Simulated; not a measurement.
# C2H4BrF at 2 levels of theory: results, times and hardware

C2H4BrF has 8 atoms, and is taken here as neutral and with spin multiplicity 1. A run at the r²SCAN-D4/def2-SVP level (94 basis functions) needed 3.9 s, on 2 threads of an Intel Xeon at 2.5 GHz (Skylake/Cascade Lake). Every run below took under ten seconds.

Neighbour distances include: C–Br 2.43 Å, C–F 1.35 Å, C–C 1.49 Å, Br–H 1.40 Å. Single points, run with an electronic-structure code. Hardware for each run: 2 threads of an Intel Xeon at 2.5 GHz (Skylake/Cascade Lake).
- r²SCAN-D4 (def2-SVP, 94 functions; no search from other starts): 3.9 s; energy −2751.93333 hartree
- HF (STO-3G, 37 functions): 0.95 s; energy −2719.69202 hartree

No ratio is drawn from the two times, since the runs differ in settings.

The r²SCAN-D4/def2-SVP run was launched with `dft run input.yaml --threads 2 --pin off --max-ram 4350MiB --events-out events.jsonl --progress --plain --runs-dir runs`.

Times are wall-clock times, each measured once on a host shared with other jobs, which makes it rough. The times of the program are those of a development build of December 2026. Unless noted, its times include a search for a lower state from other starts. Results belong to these settings; their convergence is not shown here.
